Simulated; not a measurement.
# Timings for C2H9O2PSi: HF and r²SCAN

C2H9O2PSi (SMILES CO[SiH](P)OC) has 15 atoms, and is taken here as neutral and with spin multiplicity 1. A run at the r²SCAN-D4/def2-SVP level (137 basis functions) finished in 5.4 s, on 2 threads of an Arm Neoverse N1.

Neighbour distances include: Si–P 2.23 Å, Si–O 1.61 to 1.63 Å, C–O 1.40 Å, P–H 1.38 Å. Single points, computed with an electronic-structure code. Each one ran with 2 threads of an Arm Neoverse N1.
- r²SCAN-D4 (def2-SVP, 137 functions; no search from other starts): 5.4 s; energy −862.42448 hartree
- HF (STO-3G, 47 functions): 0.47 s; energy −850.29197 hartree

No cost ratio is given, since the runs differ in settings.

The r²SCAN-D4/def2-SVP run was launched with `dft run input.yaml --threads 2 --pin off --max-ram 5220MiB --events-out events.jsonl --progress --plain --runs-dir runs`.

Each time is the wall time of a single run on a shared host, where other jobs can slow it. The times of the program are those of a development build of December 2026. Unless noted, its times include a search for a lower state from other starts. The results hold for the settings shown, and need not be converged.
